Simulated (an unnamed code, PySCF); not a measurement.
# What r²SCAN and CCSD(T) cost for C4H3N3OS

C4H3N3OS (SMILES COc1nc(C#N)ns1) has 12 atoms, and is taken here as neutral and with spin multiplicity 1. A run at the CCSD(T)/def2-SVP level (145 basis functions) took 37 s in the unnamed code, on 4 threads of an Arm Neoverse V2.

Neighbour distances include: N–S 1.67 Å, C–S 1.76 Å, C–O 1.31 to 1.44 Å, C–N 1.16 to 1.37 Å. Single points, run with the unnamed code. Each run used 4 threads of an Arm Neoverse V2.

| Method | Basis | Energy (hartree) | Correlation energy (hartree) | Wall time | Notes |
| --- | --- | --- | --- | --- | --- |
| MP2 | def2-TZVPP (332 functions) | −790.68842 | −1.60876 | 10 s | 13 frozen orbitals |
| CCSD(T) | def2-SVP (145 functions) | −789.86752 | −1.39007 | 37 s | 13 frozen orbitals |

No cost ratio is given, since the runs differ in settings.

Another geometry was used too. Neighbour distances include: N–S 1.63 Å, C–S 1.77 Å, C–O 1.31 to 1.42 Å, C–N 1.14 to 1.36 Å. NMR calculation with field gradients and fields on a grid, run with PySCF 2.14.0 (with in-house routines). Settings: pcSseg-1 (175 functions); density fitting; PBE0. Result: mean C shielding 55.6 ppm, mean H shielding 27.38 ppm, HOMO–LUMO gap 5.90 eV.

Neighbour distances include: N–S 1.63 Å, C–S 1.77 Å, C–O 1.31 to 1.42 Å, C–N 1.14 to 1.36 Å. Single point, computed with the unnamed code. Settings: def2-SVP (145 functions); no search from other starts. r²SCAN-D4 took 1.7 s on 4 threads of an Arm Neoverse V2. Result: energy −791.20217 hartree.

The CCSD(T)/def2-SVP run was launched with `dft run input.yaml --threads 4 --pin off --max-ram 7830MiB --events-out events.jsonl --progress --plain --runs-dir runs`.

Each time is the wall time of a single run on a host shared with other jobs, which makes it rough. The times of the unnamed code are those of a development build of December 2026. Unless noted, its times include a search for a lower state from other starts. Results belong to these settings; their convergence is not shown here.
